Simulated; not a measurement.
# The cost of calculations on C2H8ClNSi2

C2H8ClNSi2 has 14 atoms, and is taken here with a charge of +1 and with spin multiplicity 2. A run at the CCSD(T)/def2-TZVPP level (331 basis functions) took 4.3 min, on one NVIDIA H100 GPU and 1 thread of an AMD EPYC 7R13 (Zen 3). Every run below took under five minutes.

Neighbour distances include: Si–Cl 2.09 Å, Si–N 1.72 to 1.75 Å, Si–C 1.87 Å, C–C 1.34 Å. The geometry need not be a minimum. Single points, run with an electronic-structure code. Settings: unrestricted. Each run used one NVIDIA H100 GPU and 1 thread of an AMD EPYC 7R13 (Zen 3).

| Method | Basis | Energy (hartree) | Correlation energy (hartree) | Wall time | Notes |
| --- | --- | --- | --- | --- | --- |
| PBE | def2-TZVP (252 functions) | −1174.12021 | – | 6.5 s |  |
| r²SCAN | def2-TZVP (252 functions) | −1174.62550 | – | 8.0 s |  |
| B3LYP | def2-TZVP (252 functions) | −1174.84681 | – | 6.5 s |  |
| PBE0 | def2-TZVP (252 functions) | −1174.21898 | – | 5.5 s |  |
| ωB97M-V | def2-TZVP (252 functions) | −1174.63866 | – | 11 s |  |
| B2PLYP | def2-TZVP (252 functions) | −1174.27691 | – | 11 s | 18 frozen orbitals |
| MP2 | def2-QZVPP (621 functions) | −1173.08735 | −0.97499 | 22 s | 18 frozen orbitals |
| CCSD(T) | def2-TZVPP (331 functions) | −1173.10941 | −1.03864 | 4.3 min | 18 frozen orbitals |

No ratio to PBE/def2-TZVP is drawn for the higher levels, because of different settings or searches for a lower state.

The CCSD(T)/def2-TZVPP run was launched with `dft run in.yaml --threads 1 --pin off --events-out ev --progress --plain --max-ram 24576MiB --backend cuda --devices 0, --max-vram 18GiB`.

Times are wall-clock times, each measured once on a host shared with other jobs, which makes it rough. Other jobs may have used the GPU too. The program was a development build of December 2026, and later builds may differ in speed. Unless noted, its times include a search for a lower state from other starts. The results hold for the settings shown, and need not be converged.
